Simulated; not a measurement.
# How long does CCSD(T) take for Mg2H2O3?

Mg2H2O3 has 7 atoms, and is taken here as neutral and with spin multiplicity 1. A run at the CCSD(T)/def2-TZVPP level (185 basis functions) finished in 64 s, on 4 threads of an AMD EPYC 9B14, building on an earlier run. Every run below took under five minutes.

Neighbour distances: Mg–Mg 2.33 Å, Mg–O 1.90 to 2.03 Å, O–H 0.96 to 0.97 Å. Single points, computed with an electronic-structure code. Settings: no search from other starts; started from an earlier run. Hardware for each run: 4 threads of an AMD EPYC 9B14.

| Method | Basis | Energy (hartree) | Correlation energy (hartree) | HOMO–LUMO gap (eV) | Wall time | Notes |
| --- | --- | --- | --- | --- | --- | --- |
| LDA | def2-TZVP (169 functions) | −623.76174 | – | 1.18 | 0.60 s |  |
| PBE-D4 | def2-TZVP (169 functions) | −626.77781 | – | 1.11 | 1.1 s |  |
| r²SCAN-D4 | def2-TZVP (169 functions) | −627.10107 | – | 1.64 | 2.1 s |  |
| HF | def2-TZVP (169 functions) | −625.16878 | – | 8.46 | 0.95 s |  |
| B3LYP-D4 | def2-TZVP (169 functions) | −627.30495 | – | 2.54 | 1.4 s |  |
| HSE06-D4 | def2-TZVP (169 functions) | −626.77899 | – | 2.30 | 1.3 s |  |
| PBE0-D4 | def2-TZVP (169 functions) | −626.80033 | – | 3.05 | 1.6 s |  |
| MP2 | def2-TZVP (169 functions) | −626.31511 | −1.14632 | – | 1.1 s | 5 frozen orbitals |
| RPA@PBE | def2-TZVP (169 functions) | −626.81295 | −1.70704 | – | 2.3 s | 5 frozen orbitals |
| CCSD(T) | def2-TZVPP (185 functions) | −626.36278 | −1.19098 | – | 64 s | 5 frozen orbitals |

No ratio to PBE-D4/def2-TZVP is drawn for the higher levels, because of different settings or a start from an earlier run.

The CCSD(T)/def2-TZVPP run was launched with `dft run in.yaml --threads 4 --pin off --events-out ev --progress --plain --max-ram 3916MiB`.

Each time is the wall time of a single run on a shared host, where other jobs can slow it. The program was a development build of December 2026, and later builds may differ in speed. The results hold for the settings shown, and need not be converged.
